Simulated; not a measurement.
# What HF and r²SCAN cost for C3H2LiNa

C3H2LiNa has 7 atoms, and is taken here as neutral and with spin multiplicity 1. A run at the r²SCAN-D4/def2-SVP level (76 basis functions) took 2.1 s, on 2 threads of an Intel Xeon at 2.5 GHz (Skylake/Cascade Lake).

Neighbour distances include: Na–C 2.25 to 2.75 Å, Na–Li 2.68 Å, C–C 1.37 to 1.46 Å, Li–C 2.03 Å. Single points, computed with an electronic-structure code. Hardware for each run: 2 threads of an Intel Xeon at 2.5 GHz (Skylake/Cascade Lake).
- r²SCAN-D4 (def2-SVP, 76 functions; no search from other starts): 2.1 s; energy −284.94902 hartree
- HF (STO-3G, 31 functions): 0.28 s; energy −280.46106 hartree

No ratio is drawn from the two times, since the runs differ in settings.

The r²SCAN-D4/def2-SVP run was launched with `dft run input.yaml --threads 2 --pin off --max-ram 4350MiB --events-out events.jsonl --progress --plain --runs-dir runs`.

Each time is the wall time of a single run on a host shared with other jobs, which makes it rough. The program was a development build of December 2026, and later builds may differ in speed. Unless noted, its times include a search for a lower state from other starts. Results belong to these settings; their convergence is not shown here.
